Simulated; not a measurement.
# The cost of calculations on Zr4Si3

The system is a crystal of composition Zr4Si3. A run at the r²SCAN level (14 atoms, 6×6×6 k mesh) finished in 42 s, on 1 thread of an Intel Xeon Platinum 8488C (Sapphire Rapids).

Cell: 14 atoms, space group I-43d, edges of 7.035 Å, angles of 109.5°, 19.14 Å³ per atom. Single points with forces and stress, computed with an electronic-structure code. Settings: no spin polarisation. Each one ran with 1 thread of an Intel Xeon Platinum 8488C (Sapphire Rapids).
- PBE (plane waves to 420 eV with PAW; 4×4×4 mesh): 9.8 s; no gap, pressure 0.1 GPa, largest force 0.007 eV/Å
- r²SCAN (plane waves to 500 eV with PAW; 6×6×6 mesh): 42 s; no gap, pressure −0.2 GPa, largest force 0.041 eV/Å

No ratio is drawn from the two times, since the runs differ in settings.

The r²SCAN run was launched with `dft run input.yaml --threads 1 --pin off --max-ram 2560MiB --backend cpu --events-out ev --progress --plain --runs-dir out`.

Each time is the wall time of a single run on a shared host, where other jobs can slow it. The times of the program are those of a development build of December 2026. Results belong to these settings; their convergence is not shown here.
